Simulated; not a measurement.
# C2HAlCl2: results and run times by method

C2HAlCl2 has 6 atoms, and is taken here with a charge of −1 and with spin multiplicity 2. A run at the PBE0-D4/def2-TZVPD level (218 basis functions) needed 9.5 s, on 4 threads of an Arm Neoverse V2, building on an earlier run. Every run below took under a minute.

Neighbour distances: Al–Cl 2.08 Å, Al–C 1.89 Å, C–C 1.22 Å, C–H 1.08 Å. Single points, run with an electronic-structure code. Settings: def2-TZVPD (218 functions); unrestricted; no search from other starts; started from an earlier run. Hardware for each run: 4 threads of an Arm Neoverse V2.
- PBE-D4: 7.5 s; energy −1239.19990 hartree
- r²SCAN-D4: 11 s; energy −1239.67888 hartree
- PBE0-D4: 9.5 s; energy −1239.29738 hartree

No ratio to PBE-D4 is drawn for r²SCAN-D4 or PBE0-D4, because of a start from an earlier run. The highest filled level lies above zero in at least one run, where the extra charge is then held only by the finite basis.

The PBE0-D4 run was launched with `dft run in.yaml --threads 4 --pin off --events-out ev --progress --plain --max-ram 3916MiB`.

Times are wall-clock times, each measured once on a shared host, where other jobs can slow it. The times of the program are those of a development build of December 2026. The results hold for the settings shown, and need not be converged.
